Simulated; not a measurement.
# GdPd at 2 levels of theory: results, times and hardware

The system is a periodic cell of composition GdPd. A run at the r²SCAN level (24 atoms, 3×3×3 k mesh) took 4.3 min, on 8 threads of an Arm Neoverse V1. Every run below took under five minutes.

Cell: 24 atoms, space group Cmcm, edges of 8.892 Å, angles of 102.3°, 107.6° and 119°, 22.04 Å³ per atom. Single point with forces, stress and populations, run with an electronic-structure code. Settings: plane waves to 420 eV with PAW; a 3×3×3 k mesh; spin-polarised. PBEsol took 1.7 min on 8 threads of an Arm Neoverse V1. Result: no gap, pressure 0.0 GPa, largest force 0.016 eV/Å, net moment 85.63 μB.

Another cell: 24 atoms, space group Cmcm, edges of 9.011 Å, angles of 101.8°, 107.4° and 119.7°, 22.86 Å³ per atom. Single point with forces, stress and populations, computed with an electronic-structure code. Settings: plane waves to 500 eV with PAW; a 3×3×3 k mesh; spin-polarised. r²SCAN took 4.3 min on 8 threads of an Arm Neoverse V1. Result: no gap, pressure 0.0 GPa, largest force 0.021 eV/Å, net moment 89.39 μB.

The r²SCAN run was launched with `dft run input.yaml --threads 8 --pin off --max-ram 14336MiB --backend cpu --events-out ev --progress --plain --runs-dir out`.

Times are wall-clock times, each measured once on a shared host, where other jobs can slow it. The program was a development build of December 2026, and later builds may differ in speed. Some runs may not have reached the lowest state. The results hold for the settings shown, and need not be converged.
